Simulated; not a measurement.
C3H7BGaN: results and run times by method

C3H7BGaN (SMILES B[CH2][GaH][CH2]C#N) has 13 atoms, and is taken here as neutral and with spin multiplicity 1. A run at the CCSD(T)/def2-SVP level (137 basis functions) needed 37 s, on 2 threads of an Intel Xeon at 2.7 GHz. Every run below took under a minute.

Neighbour distances include: Ga–C 2.01 to 2.02 Å, C–N 1.16 Å, C–C 1.45 Å, B–C 1.53 Å. Single points, computed with an electronic-structure code. Each one ran with 2 threads of an Intel Xeon at 2.7 GHz.

Method   Basis                       Energy (hartree)  Correlation energy (hartree)  Wall time  Notes
MP2      def2-TZVPP (301 functions)  −2121.12661       −1.01334                      14 s       14 frozen orbitals
CCSD(T)  def2-SVP (137 functions)    −2120.57265       −0.93063                      37 s       14 frozen orbitals

No ratio is drawn from the two times, since the runs differ in settings.

Another geometry was used too. Neighbour distances include: Ga–C 2.06 to 2.09 Å, C–N 1.15 Å, C–C 1.42 Å, B–C 1.54 Å. Single point, run with an electronic-structure code. Settings: def2-SVP (137 functions); no search from other starts. r²SCAN-D4 took 2.6 s on 2 threads of an Intel Xeon at 2.7 GHz. Result: energy −2122.41623 hartree, HOMO–LUMO gap 4.06 eV.

The CCSD(T)/def2-SVP run was launched with:
    dft run input.yaml --threads 2 --pin off --max-ram 5220MiB --events-out events.jsonl --progress --plain --runs-dir runs

Times are wall-clock times, each measured once on a host shared with other jobs, which makes it rough. The times of the program are those of a development build of December 2026. Unless noted, its times include a search for a lower state from other starts. Results belong to these settings; their convergence is not shown here.
